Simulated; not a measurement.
# The cost of calculations on C5H3

C5H3 has 8 atoms, and is taken here with a charge of −1 and with spin multiplicity 1. A run at the CCSD(T)/def2-TZVPPD level (236 basis functions) finished in 4.4 min, on 4 threads of an Arm Neoverse V2, building on an earlier run. Every run below took under five minutes.

Neighbour distances: C–C 1.51 to 1.60 Å, C–H 1.08 to 1.10 Å. Single points, computed with an electronic-structure code. Settings: no search from other starts. Each one ran with 4 threads of an Arm Neoverse V2.

| Method | Basis | Energy (hartree) | Correlation energy (hartree) | HOMO–LUMO gap (eV) | Wall time | Notes |
| --- | --- | --- | --- | --- | --- | --- |
| LDA | def2-TZVPD (212 functions) | −190.40242 | – | 2.52 | 0.90 s | started from an earlier run |
| PBE-D4 | def2-TZVPD (212 functions) | −191.93301 | – | 2.37 | 1.7 s | started from an earlier run; also forces |
| r²SCAN-D4 | def2-TZVPD (212 functions) | −192.05488 | – | 3.14 | 2.9 s | started from an earlier run |
| HF | STO-3G (28 functions) | −188.31161 | – | 16.32 | 0.10 s |  |
| HSE06-D4 | def2-TZVPD (212 functions) | −191.93252 | – | 3.33 | 1.9 s | started from an earlier run |
| PBE0-D4 | def2-TZVPD (212 functions) | −191.94441 | – | 4.03 | 1.9 s | started from an earlier run |
| B2PLYP | def2-TZVPD (212 functions) | −191.98929 | – | – | 3.4 s | 5 frozen orbitals; started from an earlier run |
| MP2 | def2-TZVPD (212 functions) | −191.67959 | −0.80064 | – | 2.0 s | 5 frozen orbitals; started from an earlier run |
| CCSD(T) | def2-TZVPPD (236 functions) | −191.74155 | −0.86155 | – | 4.4 min | 5 frozen orbitals; started from an earlier run |

No ratio to PBE-D4/def2-TZVPD is drawn for the higher levels, since the runs differ in settings. The highest filled level lies above zero in at least one run, where the extra charge is then held only by the finite basis.

The CCSD(T)/def2-TZVPPD run was launched with `dft run in.yaml --threads 4 --pin off --events-out ev --progress --plain --max-ram 4787MiB`.

Times are wall-clock times, each measured once on a host shared with other jobs, which makes it rough. The times of the program are those of a development build of December 2026. Results belong to these settings; their convergence is not shown here.
